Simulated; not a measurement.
# What r²SCAN and PBE0 cost for CH3BCl2Ga

CH3BCl2Ga has 8 atoms, and is taken here with a charge of +1 and with spin multiplicity 3, which need not be its ground state. A run at the PBE0/def2-TZVPD level (247 basis functions) took 77 s, on 2 threads of an Intel Xeon Platinum 8488C (Sapphire Rapids). Every run below took under five minutes.

Neighbour distances include: Ga–Cl 2.08 to 2.69 Å, Ga–C 1.97 Å, B–Cl 1.79 Å, B–C 1.57 Å. Single point, computed with an electronic-structure code. Settings: def2-TZVPD (247 functions); unrestricted. PBE0 took 77 s on 2 threads of an Intel Xeon Platinum 8488C (Sapphire Rapids). Result: energy −2909.05103 hartree.

Another geometry was used too. Neighbour distances include: Ga–Cl 2.07 to 2.53 Å, Ga–C 2.11 Å, B–Cl 1.70 Å, B–C 1.57 Å. Single point, run with an electronic-structure code. Settings: def2-SVP (111 functions); unrestricted; no search from other starts. r²SCAN-D4 took 4.5 s on 2 threads of an Intel Xeon Platinum 8488C (Sapphire Rapids). Result: energy −2908.96908 hartree.

The PBE0/def2-TZVPD run was launched with `dft run input.yaml --threads 2 --pin off --max-ram 4350MiB --events-out events.jsonl --progress --plain --runs-dir runs`.

Each time is the wall time of a single run on a shared host, where other jobs can slow it. The program was a development build of December 2026, and later builds may differ in speed. Unless noted, its times include a search for a lower state from other starts. Results belong to these settings; their convergence is not shown here.
